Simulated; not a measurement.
# What PBE and RPA@PBE cost for Cr2O2

Cr2O2 has 4 atoms, and is taken here with a charge of −1 and with spin multiplicity 2. A run at the RPA@PBE/def2-TZVPD level (176 basis functions) finished in 8.0 s, on 4 threads of an Arm Neoverse V2, building on an earlier run. Every run below took under a minute.

Neighbour distances: Cr–Cr 2.53 Å, Cr–O 1.63 to 1.86 Å. Single points, computed with an electronic-structure code. Settings: def2-TZVPD (176 functions); unrestricted; no search from other starts; started from an earlier run. Hardware for each run: 4 threads of an Arm Neoverse V2.

| Method | Energy (hartree) | Correlation energy (hartree) | Wall time | Notes |
| --- | --- | --- | --- | --- |
| PBE-D4 | −2238.97606 | – | 4.5 s | also forces |
| r²SCAN-D4 | −2239.45246 | – | 9.5 s |  |
| HF | −2236.44127 | – | 12 s |  |
| B3LYP-D4 | −2239.59207 | – | 8.0 s |  |
| HSE06-D4 | −2238.93310 | – | 6.5 s |  |
| PBE0-D4 | −2238.95412 | – | 7.0 s |  |
| B2PLYP | −2239.05316 | – | 11 s | 12 frozen orbitals |
| MP2 | −2237.69968 | −1.25838 | 11 s | 12 frozen orbitals |
| RPA@PBE | −2238.23987 | −2.04771 | 8.0 s | 12 frozen orbitals |

No ratio to PBE-D4 is drawn for the higher levels, since the runs differ in settings. The highest filled level lies above zero in at least one run, where the extra charge is then held only by the finite basis. ⟨S²⟩ of the unrestricted determinant reaches 4.79, against 0.75 for a pure spin state.

The RPA@PBE run was launched with `dft run in.yaml --threads 4 --pin off --events-out ev --progress --plain --max-ram 3916MiB`.

Times are wall-clock times, each measured once on a host shared with other jobs, which makes it rough. The times of the program are those of a development build of December 2026. Results belong to these settings; their convergence is not shown here.
